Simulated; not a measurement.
# Ge at 3 levels of theory: results, times and hardware

The system is a periodic cell of composition Ge. A run at the HSE06 level (64 atoms, 1×1×1 shifted k mesh) needed 72 s, on one NVIDIA GB300 GPU and 8 threads of an Arm Neoverse V2. Every run below took under five minutes.

Cell: 64 atoms, space group P1, edges of 11.351, 11.351 and 11.499 Å, angles of 90°, 23.15 Å³ per atom. Single points with forces, populations and analysis of states, run with an electronic-structure code. Settings: a 1×1×1 shifted k mesh; no spin polarisation; symmetry off. Each run used one NVIDIA GB300 GPU and 8 threads of an Arm Neoverse V2.
- PBEsol (plane waves to 420 eV with PAW; also stress): 6.8 s; gap 0.36 eV, largest force 1.808 eV/Å
- r²SCAN (plane waves to 500 eV with PAW): 9.4 s; gap 0.73 eV, largest force 1.893 eV/Å
- HSE06 (plane waves to 420 eV with PAW): 72 s; largest force 1.977 eV/Å

No ratio to PBEsol is drawn for r²SCAN or HSE06, since the runs differ in settings. At one k point in this cell, the results of HSE06 may be off. The forces show that the atoms are well away from equilibrium.

Times are wall-clock times, each measured once on a shared host, where other jobs can slow it. Other jobs may have used the GPU too. The program was a development build of December 2026, and later builds may differ in speed. Gaps are read on the k mesh, which can miss the band edges. The results hold for the settings shown, and need not be converged.
